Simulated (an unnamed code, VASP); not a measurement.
# Al31SiAs32 at 2 levels of theory: results, times and hardware

The system is a supercell of composition Al31SiAs32 with a charge of +1 per cell. A run at the HSE06 level (64 atoms, 1×1×1 shifted k mesh) took 33 s in the unnamed code, on one NVIDIA GB300 GPU and 8 threads of an Arm Neoverse V2.

Cell: 64 atoms, edges of 11.348 Å, angles of 90°, 22.83 Å³ per atom. Single point with forces, populations and analysis of states, run with the unnamed code. Settings: plane waves to 420 eV with PAW; a 1×1×1 shifted k mesh; no spin polarisation; symmetry off. HSE06 took 33 s on one NVIDIA GB300 GPU and 8 threads of an Arm Neoverse V2. Result: gap 2.61 eV, largest force 0.042 eV/Å.

The cell is the same as above. Single point with forces and stress, run with VASP 6.6.1. Settings: plane waves to 400 eV with PAW (Al, As, Si); a 1×1×1 shifted k mesh; no spin polarisation; symmetry off; PBEsol with 1 MPI rank on an Intel Xeon Platinum 8259CL (Cascade Lake). Result: largest force 0.042 eV/Å.

The HSE06 run was launched with `dft run in.yaml --threads 8 --pin off --max-ram 118750MiB --runs-dir r --events-out ev --progress --plain --backend cuda --devices 0,`.

Times are wall-clock times, each measured once on a shared host, where other jobs can slow it. Other jobs may have used the GPU too. The unnamed code was a development build of December 2026, and later builds may differ in speed. Gaps lie between the cell's highest filled and lowest empty level on the k mesh. The results hold for the settings shown, and need not be converged.
